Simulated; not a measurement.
LiTi36O72: results and run times by method

The system is a supercell of composition LiTi36O72 with a charge of +1 per cell. A run at the HSE06 level (109 atoms, 1×1×1 k mesh) needed 45 s, on one NVIDIA H100 GPU and 4 threads of an AMD EPYC 7R13 (Zen 3). Every run below took under a minute.

Cell: 109 atoms, edges of 11.396, 11.396 and 11.091 Å, angles of 110°, 110° and 90°, 11.56 Å³ per atom. Single points with forces, run with an electronic-structure code. Settings: no spin polarisation. Hardware for each run: one NVIDIA H100 GPU and 4 threads of an AMD EPYC 7R13 (Zen 3).

Method  Basis                         k mesh         Gap (eV)  Largest force (eV/Å)  Wall time
PBE     PAW (an earlier set), 420 eV  1×1×1 shifted  2.48      0.094                 3.9 s
r²SCAN  PAW (an earlier set), 500 eV  1×1×1          2.61      0.106                 4.8 s
HSE06   PAW (an earlier set), 420 eV  1×1×1          3.73      0.287                 45 s

No ratio to PBE is drawn for r²SCAN or HSE06, since the runs differ in settings.

Each time is the wall time of a single run on a shared host, where other jobs can slow it. Other jobs may have used the GPU too. The program was a development build of December 2026, and later builds may differ in speed. Gaps lie between the cell's highest filled and lowest empty level on the k mesh. The results hold for the settings shown, and need not be converged.
